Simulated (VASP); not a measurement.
LaC6N3: results and run times by method

The system is a crystal of composition LaC6N3. A run at the HSE06 level (10 atoms, 3×3×3 k mesh) needed 24 min in VASP, with 1 MPI rank on an Intel Xeon.

Cell: 10 atoms, space group R3m, edges of 6.226 Å, angles of 115.4°, 12.98 Å³ per atom. Single points with forces and stress, run with VASP 6.6.1. Settings: no spin polarisation.

Method  Basis                   k mesh  Gap (eV)  Pressure (GPa)  Largest force (eV/Å)  Wall time  Hardware                                                 Notes
PBE     PAW (C, La, N), 600 eV  7×7×7   none      18.8            4.325                 6.5 min    1 MPI rank, Intel Xeon Platinum 8488C (Sapphire Rapids)
HSE06   PAW (C, La, N), 520 eV  3×3×3   none      15.6            3.648                 24 min     1 MPI rank, Intel Xeon                                   PRECFOCK = Fast

No cost ratio is given, since the runs differ in hardware and settings. The forces show that the atoms are well away from equilibrium. The time of HSE06 includes a first step with PBE, which took 54 s.

Each step of the HSE06 run was launched with:
    mpirun -np 1 vasp_std > vasp.out

Each time is the wall time of a single run on a shared host, where other jobs can slow it. The 3×3×3 mesh is coarse, and a denser one would cost more. Results belong to these settings; their convergence is not shown here.
